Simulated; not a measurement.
# How long does r²SCAN take for C6H5F3O?

C6H5F3O (SMILES C=C(C=O)C(=C)C(F)(F)F) has 15 atoms, and is taken here as neutral and with spin multiplicity 1. A run at the r²SCAN-D4/def2-SVP level (165 basis functions) finished in 3.3 s, on 2 threads of an Intel Xeon Platinum 8488C (Sapphire Rapids). Every run below took under ten seconds.

Neighbour distances: C–F 1.34 to 1.35 Å, C–O 1.20 Å, C–C 1.33 to 1.51 Å, C–H 1.08 to 1.10 Å. Single points, computed with an electronic-structure code. Hardware for each run: 2 threads of an Intel Xeon Platinum 8488C (Sapphire Rapids).

| Method | Basis | Energy (hartree) | HOMO–LUMO gap (eV) | Wall time | Notes |
| --- | --- | --- | --- | --- | --- |
| r²SCAN-D4 | def2-SVP (165 functions) | −605.60053 | 3.21 | 3.3 s | no search from other starts |
| HF | STO-3G (55 functions) | −595.20015 | – | 0.64 s |  |

No ratio is drawn from the two times, since the runs differ in settings.

The r²SCAN-D4/def2-SVP run was launched with `dft run input.yaml --threads 2 --pin off --max-ram 5220MiB --events-out events.jsonl --progress --plain --runs-dir runs`.

Times are wall-clock times, each measured once on a shared host, where other jobs can slow it. The times of the program are those of a development build of December 2026. Unless noted, its times include a search for a lower state from other starts. Results belong to these settings; their convergence is not shown here.
